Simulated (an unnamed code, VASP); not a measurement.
# In2O3 at 2 levels of theory: results, times and hardware

The system is a crystal of composition In2O3. A relaxation of cell and atoms at the r²SCAN+rVV10 level (10 atoms, 6×6×6 k mesh) took 1.9 min in the unnamed code, on 4 threads of an Arm Neoverse V1.

Starting cell: 10 atoms, space group Fmmm, edges of 6.055, 6.775 and 5.079 Å, angles of 59.4°, 74.4° and 46.2°, 12.83 Å³ per atom. Relaxation of cell and atoms, run with the unnamed code. Further output: fields on a grid. Settings: plane waves to 500 eV with PAW; a 6×6×6 k mesh; no spin polarisation. r²SCAN+rVV10 took 1.9 min on 4 threads of an Arm Neoverse V1. Result: relaxed volume 12.64 Å³/atom, no gap.

The cell is the same as at the start above. Single point with forces and stress, computed with VASP 6.6.1. Settings: plane waves to 600 eV with PAW (In_d, O); a 6×6×6 k mesh; no spin polarisation; PBEsol with 1 MPI rank on an Intel Xeon. Result: no gap, pressure 0.3 GPa, largest force 0.084 eV/Å.

The r²SCAN+rVV10 run was launched with `dft run input.yaml --threads 4 --pin off --max-ram 4608MiB --backend cpu --events-out ev --progress --plain --runs-dir out`.

Times are wall-clock times, each measured once on a shared host, where other jobs can slow it. The times of the unnamed code are those of a development build of December 2026. Results belong to these settings; their convergence is not shown here.
